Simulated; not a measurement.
# Timings for C3H8O3S: HF and r²SCAN

C3H8O3S (SMILES COCS(C)(=O)=O) has 15 atoms, and is taken here as neutral and with spin multiplicity 1. A run at the r²SCAN-D4/def2-SVP level (142 basis functions) took 1.9 s, on 4 threads of an Arm Neoverse V1. Every run below took under ten seconds.

Neighbour distances: S–O 1.44 Å, C–S 1.81 to 1.85 Å, C–O 1.38 to 1.42 Å, C–H 1.08 to 1.09 Å. Single points, computed with an electronic-structure code. Hardware for each run: 4 threads of an Arm Neoverse V1.

| Method | Basis | Energy (hartree) | Wall time | Notes |
| --- | --- | --- | --- | --- |
| r²SCAN-D4 | def2-SVP (142 functions) | −742.31681 | 1.9 s | no search from other starts |
| HF | STO-3G (47 functions) | −731.17806 | 0.20 s |  |

No cost ratio is given, since the runs differ in settings.

The r²SCAN-D4/def2-SVP run was launched with `dft run input.yaml --threads 4 --pin off --max-ram 7830MiB --events-out events.jsonl --progress --plain --runs-dir runs`.

Each time is the wall time of a single run on a host shared with other jobs, which makes it rough. The program was a development build of December 2026, and later builds may differ in speed. Unless noted, its times include a search for a lower state from other starts. Results belong to these settings; their convergence is not shown here.
